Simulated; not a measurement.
# How long does B3LYP take for C2H7Al2Cl?

C2H7Al2Cl (SMILES [AlH2][CH2][AlH][CH2]Cl) has 12 atoms, and is taken here as neutral and with spin multiplicity 1. A geometry optimisation at the B3LYP-D4/def2-SVP level (117 basis functions) finished in 41 s, on 2 threads of an Intel Xeon Platinum 8581C (Emerald Rapids). Every run below took under a minute.

Neighbour distances at the start: C–Cl 1.75 Å, Al–C 1.93 to 2.07 Å, Al–H 1.61 to 1.65 Å, C–H 1.07 to 1.14 Å. Geometry optimisations, computed with an electronic-structure code. Settings: def2-SVP (117 functions).

| Method | Energy (hartree) | Dipole (D) | Wall time | Hardware |
| --- | --- | --- | --- | --- |
| PBE-D4 | −1024.54452 | 3.00 | 35 s | 4 threads, Arm Neoverse V2 |
| B3LYP-D4 | −1025.20224 | 3.19 | 41 s | 2 threads, Intel Xeon Platinum 8581C (Emerald Rapids) |

No ratio is drawn from the two times, since the runs differ in hardware and settings.

The B3LYP-D4 run was launched with `dft run input.yaml --threads 2 --pin off --max-ram 3072MiB --backend cpu --events-out ev --progress --plain --runs-dir out`.

Each time is the wall time of a single run on a shared host, where other jobs can slow it. The times of the program are those of a development build of December 2026. Unless noted, its times include a search for a lower state from other starts. Results belong to these settings; their convergence is not shown here.
